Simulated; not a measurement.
# The cost of calculations on C4H10SSi2

C4H10SSi2 (SMILES CS[SiH](C)C#C[SiH3]) has 17 atoms, and is taken here as neutral and with spin multiplicity 1. A run at the r²SCAN-D4/def2-SVP level (160 basis functions) took 3.9 s, on 4 threads of an Arm Neoverse N1. Every run below took under ten seconds.

Neighbour distances include: Si–S 2.16 Å, C–S 1.82 Å, Si–C 1.85 to 1.89 Å, C–C 1.21 Å. Single points, computed with an electronic-structure code. Each run used 4 threads of an Arm Neoverse N1.
- r²SCAN-D4 (def2-SVP, 160 functions; no search from other starts): 3.9 s; energy −1135.00476 hartree
- HF (STO-3G, 57 functions): 0.38 s; energy −1119.83624 hartree

No ratio is drawn from the two times, since the runs differ in settings.

The r²SCAN-D4/def2-SVP run was launched with `dft run input.yaml --threads 4 --pin off --max-ram 7830MiB --events-out events.jsonl --progress --plain --runs-dir runs`.

Times are wall-clock times, each measured once on a host shared with other jobs, which makes it rough. The times of the program are those of a development build of December 2026. Unless noted, its times include a search for a lower state from other starts. Results belong to these settings; their convergence is not shown here.
